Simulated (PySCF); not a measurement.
Timings for GeNH2F: RPA@PBE and G₀W₀@PBE0

The system is GeNH2F in a periodic box. A run at the G₀W₀@PBE0 level (5 atoms, 1×1×1 k mesh) took 22 s in PySCF, on 2 threads of an Intel Xeon at 2.7 GHz, building on an earlier run. Every run below took under a minute.

Cell: 5 atoms, edges of 12.000 Å, angles of 90°. Single points, run with PySCF 2.14.0. Settings: Gaussian basis 6-31g* (all-electron); a 1×1×1 k mesh; no spin polarisation; integrals read from an earlier run. Each run used 2 threads of an Intel Xeon at 2.7 GHz.

Method     Gap (eV)  Correlation energy (eV/atom)  Wall time  Notes
RPA@PBE    –         −4.541                        34 s       11 frozen bands; time includes a second solve with a finite-size correction
G₀W₀@PBE0  10.50     –                             22 s       11 frozen bands

No cost ratio is given, because of a start from an earlier run. The 10.50 eV of G₀W₀@PBE0 is a quasiparticle gap; its starting point has 6.30 eV.

The G₀W₀@PBE0 run was launched with:
    OMP_NUM_THREADS=2 python -u run.py > log

Times are wall-clock times, each measured once on a shared host, where other jobs can slow it. Gaps lie between the cell's highest filled and lowest empty level on the k mesh. Results belong to these settings; their convergence is not shown here.
